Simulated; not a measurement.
# How long does PBE0 take for MgB6?

MgB6 has 7 atoms, and is taken here with a charge of +1 and with spin multiplicity 2. A run at the PBE0-D4/def2-TZVP level (218 basis functions) finished in 11 s, on 4 threads of an Intel Xeon at 2.7 GHz.

Neighbour distances: Mg–B 2.12 Å, B–B 1.52 to 1.90 Å. Single points, run with an electronic-structure code. Settings: def2-TZVP (218 functions); unrestricted; no search from other starts. Each run used 4 threads of an Intel Xeon at 2.7 GHz.

| Method | Energy (hartree) | Wall time | Notes |
| --- | --- | --- | --- |
| PBE-D4 | −348.35754 | 4.9 s | started from an earlier run |
| CAM-B3LYP-D4 | −348.56117 | 12 s | started from an earlier run |
| PBE0-D4 | −348.38786 | 11 s |  |

No ratio to PBE-D4 is drawn for CAM-B3LYP-D4 or PBE0-D4, because of different settings or a start from an earlier run.

The PBE0-D4 run was launched with `dft run in.yaml --threads 4 --pin off --events-out ev --progress --plain --max-ram 8704MiB`.

Each time is the wall time of a single run on a host shared with other jobs, which makes it rough. The program was a development build of December 2026, and later builds may differ in speed. The results hold for the settings shown, and need not be converged.
